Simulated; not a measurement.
# How long does r²SCAN take for C4H2F2Ti?

C4H2F2Ti has 9 atoms, and is taken here as neutral and with spin multiplicity 3, which need not be its ground state. A run at the r²SCAN-D4/def2-SVP level (125 basis functions) took 6.3 s, on 2 threads of an Intel Xeon Platinum 8488C (Sapphire Rapids). Every run below took under ten seconds.

Neighbour distances: Ti–F 1.72 Å, Ti–C 2.11 Å, C–C 1.24 to 1.47 Å, C–H 1.06 Å. Single points, computed with an electronic-structure code. Settings: unrestricted. Each run used 2 threads of an Intel Xeon Platinum 8488C (Sapphire Rapids).
- r²SCAN-D4 (def2-SVP, 125 functions; no search from other starts): 6.3 s; energy −1202.14100 hartree
- HF (STO-3G, 50 functions): 2.7 s; energy −1186.58717 hartree

No cost ratio is given, since the runs differ in settings. ⟨S²⟩ of the unrestricted determinant reaches 2.35, against 2.00 for a pure spin state.

The r²SCAN-D4/def2-SVP run was launched with `dft run input.yaml --threads 2 --pin off --max-ram 5220MiB --events-out events.jsonl --progress --plain --runs-dir runs`.

Each time is the wall time of a single run on a host shared with other jobs, which makes it rough. The times of the program are those of a development build of December 2026. Unless noted, its times include a search for a lower state from other starts. Results belong to these settings; their convergence is not shown here.
